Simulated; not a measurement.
HF at 2 levels of theory: results, times and hardware

The system is a crystal of composition HF. A relaxation of cell and atoms at the r²SCAN level (4 atoms, 10×10×4 k mesh) took 57 s, on 1 thread of an Intel Xeon Platinum 8488C (Sapphire Rapids). Every run below took under a minute.

Starting cell: 4 atoms, space group Cmcm, edges of 2.736, 2.736 and 6.023 Å, angles of 90°, 90° and 111.7°, 10.47 Å³ per atom. Relaxations of cell and atoms, computed with an electronic-structure code. Settings: a 10×10×4 k mesh; no spin polarisation. Each one ran with 1 thread of an Intel Xeon Platinum 8488C (Sapphire Rapids).

Method      Basis        Relaxed volume (Å³/atom)  Gap (eV)  Wall time
PBE-D3(BJ)  PAW, 420 eV  9.97                      7.08      33 s
r²SCAN      PAW, 500 eV  8.77                      8.15      57 s

No cost ratio is given, since the runs differ in settings.

The r²SCAN run was launched with:
    dft run input.yaml --threads 1 --pin off --max-ram 2560MiB --backend cpu --events-out ev --progress --plain --runs-dir out

Each time is the wall time of a single run on a host shared with other jobs, which makes it rough. The times of the program are those of a development build of December 2026. Gaps are read on the k mesh, which can miss the band edges. The results hold for the settings shown, and need not be converged.
